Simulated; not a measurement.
# Timings for CH5NSi: PBE, CCSD(T) and more

CH5NSi has 8 atoms, and is taken here with a charge of +1 and with spin multiplicity 2. A run at the CCSD(T)/def2-TZVPP level (174 basis functions) finished in 81 s, on 2 threads of an Arm Neoverse V2.

Neighbour distances include: Si–C 1.89 Å, C–N 1.27 Å, Si–H 1.48 to 1.49 Å, N–H 1.02 Å. Single points, run with an electronic-structure code. Settings: unrestricted. Each run used 2 threads of an Arm Neoverse V2.

| Method | Basis | Energy (hartree) | Correlation energy (hartree) | Wall time | Notes |
| --- | --- | --- | --- | --- | --- |
| PBE-D4 | def2-TZVPP (174 functions) | −384.74009 | – | 4.0 s |  |
| r²SCAN-D4 | def2-TZVPP (174 functions) | −384.92381 | – | 7.0 s |  |
| B3LYP-D4 | def2-TZVPP (174 functions) | −385.03817 | – | 3.3 s |  |
| PBE0-D4 | def2-TZVPP (174 functions) | −384.76794 | – | 3.8 s |  |
| ωB97M-V | def2-TZVPP (174 functions) | −384.93033 | – | 12 s |  |
| B2PLYP | def2-TZVPP (174 functions) | −384.80021 | – | 10 s | 7 frozen orbitals |
| MP2 | def2-QZVPP (334 functions) | −384.32737 | −0.46439 | 29 s | 7 frozen orbitals |
| CCSD(T) | def2-TZVPP (174 functions) | −384.35901 | −0.50946 | 81 s | 7 frozen orbitals |

No ratio to PBE-D4/def2-TZVPP is drawn for the higher levels, because of different settings or searches for a lower state. The T1 diagnostic reaches 0.048, so coupled cluster is less dependable here than usual.

The CCSD(T)/def2-TZVPP run was launched with `dft run in.yaml --threads 2 --pin off --events-out ev --progress --plain --max-ram 4352MiB`.

Times are wall-clock times, each measured once on a shared host, where other jobs can slow it. The times of the program are those of a development build of December 2026. Unless noted, its times include a search for a lower state from other starts. The results hold for the settings shown, and need not be converged.
